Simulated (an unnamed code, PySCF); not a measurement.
# How long does CCSD(T) take for C4H11AlSi?

C4H11AlSi (SMILES [CH3][Al]1[CH2]C[SiH2][CH2]1) has 17 atoms, and is taken here as neutral and with spin multiplicity 1. A run at the CCSD(T)/def2-SVP level (147 basis functions) finished in 18 s in the unnamed code, on 4 threads of an Arm Neoverse V1.

Neighbour distances include: Si–C 1.89 to 1.92 Å, Al–C 1.97 to 1.99 Å, C–C 1.55 Å, Si–H 1.51 Å. Single points, run with the unnamed code. Each run used 4 threads of an Arm Neoverse V1.
- MP2 (def2-TZVPP, 362 functions; 14 frozen orbitals): 8.1 s; energy −689.71705 hartree, correlation energy −0.90170 hartree
- CCSD(T) (def2-SVP, 147 functions; 14 frozen orbitals): 18 s; energy −689.29379 hartree, correlation energy −0.83534 hartree

No ratio is drawn from the two times, since the runs differ in settings.

Another geometry was used too. Neighbour distances include: Si–C 1.91 Å, Al–C 1.99 to 2.01 Å, C–C 1.54 Å, Si–H 1.47 Å. NMR calculation with field gradients and fields on a grid, computed with PySCF 2.14.0 (with in-house routines). Settings: pcSseg-1 (171 functions); density fitting; PBE0. Result: mean C shielding 186.0 ppm, mean H shielding 30.64 ppm, HOMO–LUMO gap 6.28 eV.

Neighbour distances include: Si–C 1.91 Å, Al–C 1.99 to 2.01 Å, C–C 1.54 Å, Si–H 1.47 Å. Single point, computed with the unnamed code. Settings: def2-SVP (147 functions); no search from other starts. r²SCAN-D4 took 2.2 s on 4 threads of an Arm Neoverse V1. Result: energy −690.54798 hartree.

The CCSD(T)/def2-SVP run was launched with `dft run input.yaml --threads 4 --pin off --max-ram 7830MiB --events-out events.jsonl --progress --plain --runs-dir runs`.

Times are wall-clock times, each measured once on a host shared with other jobs, which makes it rough. The unnamed code was a development build of December 2026, and later builds may differ in speed. Unless noted, its times include a search for a lower state from other starts. Results belong to these settings; their convergence is not shown here.
